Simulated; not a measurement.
# LaBr3: results and run times by method

The system is a periodic cell of composition LaBr3. A run at the r²SCAN level (8 atoms, 3×3×6 k mesh) took 36 s, on 1 thread of an Arm Neoverse V1.

Starting cell: 8 atoms, edges of 7.182, 7.182 and 6.287 Å, angles of 90°, 90° and 120°, 35.11 Å³ per atom. Relaxation of cell and atoms, computed with an electronic-structure code. Settings: plane waves to 420 eV with PAW; a 2×2×2 k mesh; no spin polarisation. PBE took 17 s on 1 thread of an Arm Neoverse V1. Result: relaxed volume 30.21 Å³/atom, gap 0.58 eV.

Another cell: 8 atoms, space group P6_3/mmc, edges of 11.104, 11.104 and 4.027 Å, angles of 90°, 90° and 120°, 53.75 Å³ per atom. Single point with forces and stress, computed with an electronic-structure code. Settings: plane waves to 500 eV with PAW; a 3×3×6 k mesh; no spin polarisation. r²SCAN took 36 s on 1 thread of an Arm Neoverse V1. Result: gap 3.78 eV, pressure −0.2 GPa, largest force 0.011 eV/Å.

The r²SCAN run was launched with `dft run input.yaml --threads 1 --pin off --max-ram 2560MiB --backend cpu --events-out ev --progress --plain --runs-dir out`.

Times are wall-clock times, each measured once on a shared host, where other jobs can slow it. The times of the program are those of a development build of December 2026. Gaps are read on the k mesh, which can miss the band edges. The results hold for the settings shown, and need not be converged.
